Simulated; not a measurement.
# Timings for Zn16Si16P31S: r²SCAN and HSE06

The system is a supercell of composition Zn16Si16P31S with a charge of +1 per cell. A run at the HSE06 level (64 atoms, 1×1×1 shifted k mesh) needed 6.7 min, on 7 threads of an Arm Neoverse V2. Every run below took under ten minutes.

Cell: 64 atoms, edges of 10.705, 10.705 and 10.445 Å, angles of 90°, 18.70 Å³ per atom. Single points with forces, populations and analysis of states, computed with an electronic-structure code. Settings: a 1×1×1 shifted k mesh; no spin polarisation; symmetry off. Hardware for each run: 7 threads of an Arm Neoverse V2.
- r²SCAN (plane waves to 500 eV with PAW): 59 s; gap 2.09 eV, largest force 0.152 eV/Å
- HSE06 (plane waves to 420 eV with PAW): 6.7 min; gap 2.58 eV, largest force 0.352 eV/Å

No ratio is drawn from the two times, since the runs differ in settings.

The HSE06 run was launched with `dft run in.yaml --threads 7 --pin off --max-ram 13300MiB --runs-dir r --events-out ev --progress --plain`.

Times are wall-clock times, each measured once on a shared host, where other jobs can slow it. The program was a development build of December 2026, and later builds may differ in speed. Gaps lie between the cell's highest filled and lowest empty level on the k mesh. Results belong to these settings; their convergence is not shown here.
